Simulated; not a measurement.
# How long does r²SCAN take for C6H6O2?

C6H6O2 (SMILES CC(=O)C1C=CC1=O) has 14 atoms, and is taken here as neutral and with spin multiplicity 1. A run at the r²SCAN-D4/def2-SVP level (142 basis functions) took 1.8 s, on 4 threads of an Arm Neoverse V2.

Neighbour distances: C–O 1.19 to 1.20 Å, C–C 1.34 to 1.57 Å, C–H 1.07 to 1.09 Å. Single points, run with an electronic-structure code. Hardware for each run: 4 threads of an Arm Neoverse V2.

| Method | Basis | Energy (hartree) | Wall time | Notes |
| --- | --- | --- | --- | --- |
| r²SCAN-D4 | def2-SVP (142 functions) | −382.14192 | 1.8 s | no search from other starts |
| HF | STO-3G (46 functions) | −375.50247 | 0.16 s |  |

No ratio is drawn from the two times, since the runs differ in settings.

The r²SCAN-D4/def2-SVP run was launched with `dft run input.yaml --threads 4 --pin off --max-ram 8700MiB --events-out events.jsonl --progress --plain --runs-dir runs`.

Each time is the wall time of a single run on a host shared with other jobs, which makes it rough. The program was a development build of December 2026, and later builds may differ in speed. Unless noted, its times include a search for a lower state from other starts. Results belong to these settings; their convergence is not shown here.
